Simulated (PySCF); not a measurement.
# Timings for C6H10O: KT3 and PBE0

C6H10O (SMILES C=CCC(=C)CO) has 17 atoms, and is taken here as neutral and with spin multiplicity 1. An NMR calculation at the PBE0/pcSseg-1 level (169 basis functions) took 35 s in PySCF, on 1 thread of an Intel Xeon at 2.7 GHz. Every run below took under a minute.

Neighbour distances: C–O 1.41 Å, C–C 1.32 to 1.51 Å, O–H 0.96 Å, C–H 1.08 to 1.10 Å. NMR calculations, computed with PySCF 2.14.0 (with in-house routines). Settings: density fitting.
- KT3 (IGLO-II, 214 functions): 25 s on 1 thread of an Intel Xeon 6975P-C (Granite Rapids); mean C shielding 89.2 ppm, mean H shielding 28.21 ppm, HOMO–LUMO gap 5.02 eV
- PBE0 (pcSseg-1, 169 functions; also field gradients): 35 s on 1 thread of an Intel Xeon at 2.7 GHz; mean C shielding 77.0 ppm, mean H shielding 27.51 ppm, HOMO–LUMO gap 7.19 eV

No ratio is drawn from the two times, since the runs differ in hardware and settings.

Each time is the wall time of a single run on a shared host, where other jobs can slow it. Results belong to these settings; their convergence is not shown here.
